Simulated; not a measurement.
# Timings for Ag2H2: PBE, CCSD(T) and more

Ag2H2 has 4 atoms, and is taken here with a charge of +1 and with spin multiplicity 2. A run at the CCSD(T)/def2-TZVPP level (140 basis functions) needed 2.2 min, on 4 threads of an Arm Neoverse V2, building on an earlier run. Every run below took under five minutes.

Neighbour distances: Ag–Ag 2.74 Å, Ag–H 1.65 to 1.81 Å. Single points, run with an electronic-structure code. Settings: unrestricted; core potential. Each one ran with 4 threads of an Arm Neoverse V2.

| Method | Basis | Energy (hartree) | Correlation energy (hartree) | Wall time | Notes |
| --- | --- | --- | --- | --- | --- |
| PBE-D4 | def2-TZVP (92 functions) | −294.87859 | – | 0.90 s | no search from other starts; started from an earlier run |
| r²SCAN-D4 | def2-TZVP (92 functions) | −294.95479 | – | 2.3 s | no search from other starts; started from an earlier run |
| PBE0-D4 | def2-TZVP (92 functions) | −294.84285 | – | 1.1 s |  |
| CCSD(T) | def2-TZVPP (140 functions) | −294.43401 | −1.33325 | 2.2 min | no frozen orbitals; no search from other starts; started from an earlier run |

No ratio to PBE-D4/def2-TZVP is drawn for r²SCAN-D4/def2-TZVP, PBE0-D4/def2-TZVP or CCSD(T)/def2-TZVPP, because of different settings or a start from an earlier run.

The CCSD(T)/def2-TZVPP run was launched with `dft run in.yaml --threads 4 --pin off --events-out ev --progress --plain --max-ram 3916MiB`.

Each time is the wall time of a single run on a shared host, where other jobs can slow it. The times of the program are those of a development build of December 2026. Unless noted, its times include a search for a lower state from other starts. The results hold for the settings shown, and need not be converged.
